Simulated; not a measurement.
# How long does MP2 take for C2H4ClSi?

C2H4ClSi has 8 atoms, and is taken here as neutral and with spin multiplicity 2. A run at the MP2/def2-SVP level (84 basis functions) took 1.6 s, on 1 thread of an Intel Xeon Platinum 8375C (Ice Lake). Every run below took under a minute.

Neighbour distances include: C–Cl 1.77 Å, Si–C 1.87 to 1.88 Å, C–C 1.54 Å, Si–H 1.50 Å. Single points, run with an electronic-structure code. Settings: def2-SVP (84 functions); unrestricted. Each run used 1 thread of an Intel Xeon Platinum 8375C (Ice Lake).

| Method | Energy (hartree) | Correlation energy (hartree) | Wall time | Notes |
| --- | --- | --- | --- | --- |
| PBE | −827.47781 | – | 2.5 s |  |
| HF | −826.10459 | – | 1.6 s |  |
| B3LYP | −827.95137 | – | 3.6 s |  |
| ωB97M-V | −827.83239 | – | 14 s |  |
| MP2 | −826.59510 | −0.49052 | 1.6 s | 12 frozen orbitals |

No ratio to PBE is drawn for B3LYP, ωB97M-V or MP2, because of searches for a lower state.

The MP2 run was launched with `dft run molecule.yaml --threads 1 --pin off --max-ram 3480MiB --events-out events.jsonl --progress --plain --runs-dir runs`.

Each time is the wall time of a single run on a host shared with other jobs, which makes it rough. The times of the program are those of a development build of December 2026. Unless noted, its times include a search for a lower state from other starts. The results hold for the settings shown, and need not be converged.
